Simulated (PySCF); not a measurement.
# What CAM-B3LYP and PBE0 cost for LiClF

LiClF has 3 atoms, and is taken here with a charge of −1 and with spin multiplicity 1. An NMR calculation at the PBE0/aug-pcSseg-3 level (254 basis functions) took 42 s in PySCF, on 1 thread of an Arm Neoverse N1.

Neighbour distances: Li–Cl 2.19 Å, Li–F 1.65 Å. TDDFT calculation with polarisability, run with PySCF 2.14.0 (with in-house routines). Settings: def2-TZVPD (103 functions); density fitting. CAM-B3LYP (6 singlets and 2 triplets) took 7.8 s on 1 thread of an Arm Neoverse N1. Result: lowest singlet excitation 5.61 eV, HOMO–LUMO gap 8.25 eV.

The geometry is the same as above. NMR calculation with field gradients, run with PySCF 2.14.0 (with in-house routines). Settings: aug-pcSseg-3 (254 functions); density fitting. PBE0 took 42 s on 1 thread of an Arm Neoverse N1. Result: HOMO–LUMO gap 5.13 eV.

Each time is the wall time of a single run on a host shared with other jobs, which makes it rough. Results belong to these settings; their convergence is not shown here.
